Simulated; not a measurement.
How long does CCSD(T) take for CH6ClFSi?

CH6ClFSi has 10 atoms, and is taken here as neutral and with spin multiplicity 1. A run at the CCSD(T)/def2-TZVPP level (230 basis functions) needed 2.0 min, on 4 threads of an AMD EPYC. Every run below took under five minutes.

Neighbour distances: Si–Cl 2.03 Å, Si–F 1.59 Å, Si–H 1.48 Å, C–H 1.09 Å. No bond of normal length joins SiH2ClF and CH4, which come within 2.75 Å. The geometry need not be a minimum. Single points, computed with an electronic-structure code. Each run used 4 threads of an AMD EPYC.

Method     Basis                       Energy (hartree)  Correlation energy (hartree)  HOMO–LUMO gap (eV)  Wall time  Notes
LDA        def2-TZVPP (230 functions)  −887.73541        –                             –                   2.0 s
PBE-D4     def2-TZVPP (230 functions)  −890.94918        –                             –                   2.6 s
B97M-V     def2-TZVPP (230 functions)  −891.22068        –                             –                   9.0 s
r²SCAN-D4  def2-TZVPP (230 functions)  −891.32404        –                             –                   4.4 s
HF         STO-3G (34 functions)       −879.17792        –                             –                   0.35 s
B3LYP-D4   def2-TZVPP (230 functions)  −891.50404        –                             –                   4.0 s
PBE0-D4    def2-TZVPP (230 functions)  −891.02759        –                             9.30                4.6 s
ωB97M-V    def2-TZVPP (230 functions)  −891.34286        –                             –                   9.0 s
B2PLYP     def2-TZVPP (230 functions)  −891.10534        –                             –                   6.5 s      12 frozen orbitals
MP2        def2-QZVPP (434 functions)  −890.29576        −0.82704                      –                   27 s       12 frozen orbitals
RPA@PBE    def2-TZVPP (230 functions)  −890.66243        −1.27356                      –                   6.5 s      12 frozen orbitals
CCSD(T)    def2-TZVPP (230 functions)  −890.27630        −0.83694                      –                   2.0 min    12 frozen orbitals

At the same numerical settings on the same kind of machine, B2PLYP/def2-TZVPP took about 2.5 times as long as PBE-D4/def2-TZVPP, RPA@PBE/def2-TZVPP about 2.5 times and CCSD(T)/def2-TZVPP about 46 times. No ratio to PBE-D4/def2-TZVPP is drawn for MP2/def2-QZVPP, since the runs differ in settings.

The CCSD(T)/def2-TZVPP run was launched with:
    dft run in.yaml --threads 4 --pin off --events-out ev --progress --plain --max-ram 9574MiB

Each time is the wall time of a single run on a host shared with other jobs, which makes it rough. The times of the program are those of a development build of December 2026. Unless noted, its times include a search for a lower state from other starts. The results hold for the settings shown, and need not be converged.
